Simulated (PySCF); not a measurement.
# What OLYP and PBE0 cost for C3H5O2

C3H5O2 (SMILES COCC#[O+]) has 10 atoms, and is taken here with a charge of +1 and with spin multiplicity 1. An NMR calculation at the PBE0/pcSseg-1 level (110 basis functions) took 6.9 s in PySCF, on 1 thread of an Arm Neoverse V1. Every run below took under a minute.

Neighbour distances: C–O 1.12 to 1.42 Å, C–C 1.42 Å, C–H 1.09 to 1.10 Å. NMR calculations, computed with PySCF 2.14.0 (with in-house routines). Settings: density fitting. Each run used 1 thread of an Arm Neoverse V1.

| Method | Basis | Mean C shielding (ppm) | Mean H shielding (ppm) | HOMO–LUMO gap (eV) | Wall time | Notes |
| --- | --- | --- | --- | --- | --- | --- |
| OLYP | aug-pcSseg-1 (175 functions) | 87.1 | 26.51 | 3.57 | 20 s |  |
| PBE0 | pcSseg-1 (110 functions) | 89.7 | 26.57 | 5.96 | 6.9 s | also field gradients |

No cost ratio is given, since the runs differ in settings.

Times are wall-clock times, each measured once on a host shared with other jobs, which makes it rough. The results hold for the settings shown, and need not be converged.
